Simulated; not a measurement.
# What r²SCAN and CCSD(T) cost for C4H6BF

C4H6BF (SMILES CC1=C(BF)C1) has 12 atoms, and is taken here as neutral and with spin multiplicity 1. A run at the CCSD(T)/def2-SVP level (114 basis functions) finished in 17 s, on 2 threads of an Arm Neoverse V1.

Neighbour distances include: B–F 1.34 Å, C–C 1.33 to 1.53 Å, B–C 1.53 Å, C–H 1.11 Å. Single points, computed with an electronic-structure code. Hardware for each run: 2 threads of an Arm Neoverse V1.

| Method | Basis | Energy (hartree) | Correlation energy (hartree) | Wall time | Notes |
| --- | --- | --- | --- | --- | --- |
| MP2 | def2-TZVPP (270 functions) | −280.16697 | −0.99382 | 8.7 s | 6 frozen orbitals |
| CCSD(T) | def2-SVP (114 functions) | −279.73074 | −0.87731 | 17 s | 6 frozen orbitals |

No cost ratio is given, since the runs differ in settings.

Another geometry was used too. Neighbour distances include: B–F 1.33 Å, C–C 1.32 to 1.52 Å, B–C 1.51 Å, C–H 1.08 to 1.09 Å. Single point, run with an electronic-structure code. Settings: def2-SVP (114 functions); no search from other starts. r²SCAN-D4 took 2.0 s on 2 threads of an Arm Neoverse V1. Result: energy −280.33431 hartree.

The CCSD(T)/def2-SVP run was launched with `dft run input.yaml --threads 2 --pin off --max-ram 4350MiB --events-out events.jsonl --progress --plain --runs-dir runs`.

Times are wall-clock times, each measured once on a shared host, where other jobs can slow it. The program was a development build of December 2026, and later builds may differ in speed. Unless noted, its times include a search for a lower state from other starts. Results belong to these settings; their convergence is not shown here.
